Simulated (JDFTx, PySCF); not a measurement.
# How long does G₀W₀@PBE0 take for ZnNH3?

The system is ZnNH3 in a periodic box. A run at the G₀W₀@PBE0 level (5 atoms, 1×1×1 k mesh) took 35 s in PySCF, on 2 threads of an Arm Neoverse V1, building on an earlier run. Every run below took under ten minutes.

Cell: 5 atoms, edges of 11.000, 13.000 and 11.000 Å, angles of 90°. Single points, run with PySCF 2.14.0. Settings: Gaussian basis pob-tzvp-rev2 (all-electron); a 1×1×1 k mesh; no spin polarisation; integrals read from an earlier run. Each run used 2 threads of an Arm Neoverse V1.

| Method | Gap (eV) | Correlation energy (eV/atom) | Wall time | Notes |
| --- | --- | --- | --- | --- |
| RPA@PBE | – | −6.029 | 27 s | 6 frozen bands; time includes a second solve with a finite-size correction |
| G₀W₀@PBE0 | 12.44 | – | 35 s | 6 frozen bands |

No ratio is drawn from the two times, because of a start from an earlier run. The 12.44 eV of G₀W₀@PBE0 is a quasiparticle gap; its starting point has 8.16 eV.

Cell: 5 atoms, edges of 11.000, 13.000 and 11.000 Å, angles of 90°. Its atoms' positions may differ from those above. Single point with forces, computed with JDFTx 1.7.0 (patched build). Settings: plane waves to 1143 eV with PseudoDojo-SR-PBE-0.5-standard with smoothed tails; a 1×1×1 k mesh; no spin polarisation. PBE result: gap 4.49 eV, largest force 0.348 eV/Å.

The G₀W₀@PBE0 run was launched with `OMP_NUM_THREADS=2 python -u run.py > log`.

Each time is the wall time of a single run on a shared host, where other jobs can slow it. Gaps lie between the cell's highest filled and lowest empty level on the k mesh. The results hold for the settings shown, and need not be converged.
